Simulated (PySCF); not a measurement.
# Timings for NoOCl: r²SCAN and TPSSh

NoOCl has 3 atoms, and is taken here with a charge of −1 and with spin multiplicity 1. A run at the TPSSh level (119 basis functions) took 9.3 s in PySCF, on 2 threads of an Arm Neoverse V1, building on an earlier run.

Neighbour distances: No–Cl 2.66 Å, No–O 1.95 Å. Single points with forces, run with PySCF 2.14.0. Settings: No Stuttgart RSC 1997 with ECP60, O def2-SVP, Cl def2-SVP (119 functions); density fitting; started from an earlier run. Hardware for each run: 2 threads of an Arm Neoverse V1.

| Method | Energy (hartree) | HOMO–LUMO gap (eV) | Wall time |
| --- | --- | --- | --- |
| r²SCAN | −1483.43507 | 0.40 | 16 s |
| TPSSh | −1483.69744 | 0.72 | 9.3 s |

No ratio is drawn from the two times, because of a start from an earlier run. The highest filled level lies above zero in at least one run, where the extra charge is then held only by the finite basis.

The TPSSh run was launched with `OMP_NUM_THREADS=2 python run.py`.

Each time is the wall time of a single run on a host shared with other jobs, which makes it rough. Results belong to these settings; their convergence is not shown here.
